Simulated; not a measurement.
# The cost of calculations on Ga33As32

The system is a supercell of composition Ga33As32 with a charge of −1 per cell. A run at the HSE06 level (65 atoms, 1×1×1 shifted k mesh) finished in 40 s, on one NVIDIA GB200 GPU and 8 threads of an Arm Neoverse V2. Every run below took under a minute.

Cell: 65 atoms, edges of 11.320 Å, angles of 90°, 22.32 Å³ per atom. Single point with forces, populations and analysis of states, run with an electronic-structure code. Settings: plane waves to 420 eV with PAW; a 1×1×1 shifted k mesh; no spin polarisation; symmetry off. HSE06 took 40 s on one NVIDIA GB200 GPU and 8 threads of an Arm Neoverse V2. Result: largest force 0.060 eV/Å.

At one k point in this cell, the results of HSE06 may be off.

Starting cell: 65 atoms, edges of 11.320 Å, angles of 90°, 22.32 Å³ per atom. Its atoms' positions may differ from those above. Relaxation of the atoms, run with an electronic-structure code. Further output: populations. Settings: plane waves to 420 eV with PAW; a 1×1×1 shifted k mesh; no spin polarisation; symmetry off. PBEsol took 9.3 s on one NVIDIA GB200 GPU and 8 threads of an Arm Neoverse V2. Result: gap 0.51 eV.

The HSE06 run was launched with `dft run in.yaml --threads 8 --pin off --max-ram 118750MiB --runs-dir r --events-out ev --progress --plain --backend cuda --devices 0, --max-vram 170GiB`.

Each time is the wall time of a single run on a host shared with other jobs, which makes it rough. Other jobs may have used the GPU too. The program was a development build of December 2026, and later builds may differ in speed. Gaps lie between the cell's highest filled and lowest empty level on the k mesh. Results belong to these settings; their convergence is not shown here.
